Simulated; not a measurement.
# BTeOF: results and run times by method

BTeOF (SMILES O=B[Te]F) has 4 atoms, and is taken here as neutral and with spin multiplicity 1. A run at the CCSD(T)/def2-TZVPP level (143 basis functions) finished in 59 s, on 1 thread of an Intel Xeon at 2.5 GHz (Skylake/Cascade Lake). Every run below took under a minute.

Neighbour distances: Te–F 2.00 Å, B–Te 2.12 Å, B–O 1.19 Å. Single points, computed with an electronic-structure code. Each one ran with 1 thread of an Intel Xeon at 2.5 GHz (Skylake/Cascade Lake).
- r²SCAN-D4 (def2-SVP, 68 functions; no search from other starts; core potential): 2.5 s; energy −467.81682 hartree
- HF (STO-3G, 42 functions): 0.92 s; energy −6743.41078 hartree

No cost ratio is given, since the runs differ in settings.

Another geometry was used too. Neighbour distances: Te–F 1.94 Å, B–Te 2.13 Å, B–O 1.20 Å. Single point, computed with an electronic-structure code. Settings: def2-TZVPP (143 functions); core potential. CCSD(T) (7 frozen orbitals) took 59 s on 1 thread of an Intel Xeon at 2.5 GHz (Skylake/Cascade Lake). Result: energy −467.14823 hartree, correlation energy −1.03677 hartree.

The CCSD(T)/def2-TZVPP run was launched with `dft run input.yaml --threads 1 --pin off --max-ram 2610MiB --events-out events.jsonl --progress --plain --runs-dir runs`.

Each time is the wall time of a single run on a host shared with other jobs, which makes it rough. The program was a development build of December 2026, and later builds may differ in speed. Unless noted, its times include a search for a lower state from other starts. Results belong to these settings; their convergence is not shown here.
